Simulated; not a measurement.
# The cost of calculations on CH3LiOS

CH3LiOS has 7 atoms, and is taken here as neutral and with spin multiplicity 1. A geometry optimisation at the PBE0-D4/def2-TZVP level (131 basis functions) finished in 53 s, on 2 threads of an Arm Neoverse V1. Every run below took under a minute.

Neighbour distances at the start include: S–O 1.66 Å, C–S 1.66 Å, Li–O 1.62 Å, S–H 1.38 Å. Geometry optimisation, computed with an electronic-structure code. Settings: def2-TZVP (131 functions). PBE0-D4 took 53 s on 2 threads of an Arm Neoverse V1. Result: energy −520.60975 hartree, dipole 2.84 D.

Neighbour distances at the start include: S–O 1.60 Å, C–S 1.79 Å, Li–O 1.60 Å, S–H 1.36 Å. Geometry optimisation, computed with an electronic-structure code. Settings: def2-SVP (70 functions). PBE-D4 took 26 s on 2 threads of an Arm Neoverse V1. Result: energy −520.25219 hartree, dipole 6.22 D.

The PBE0-D4/def2-TZVP run was launched with `dft run in.yaml --threads 2 --pin off --events-out ev --progress --plain --max-ram 4352MiB`.

Each time is the wall time of a single run on a host shared with other jobs, which makes it rough. The times of the program are those of a development build of December 2026. Unless noted, its times include a search for a lower state from other starts. Results belong to these settings; their convergence is not shown here.
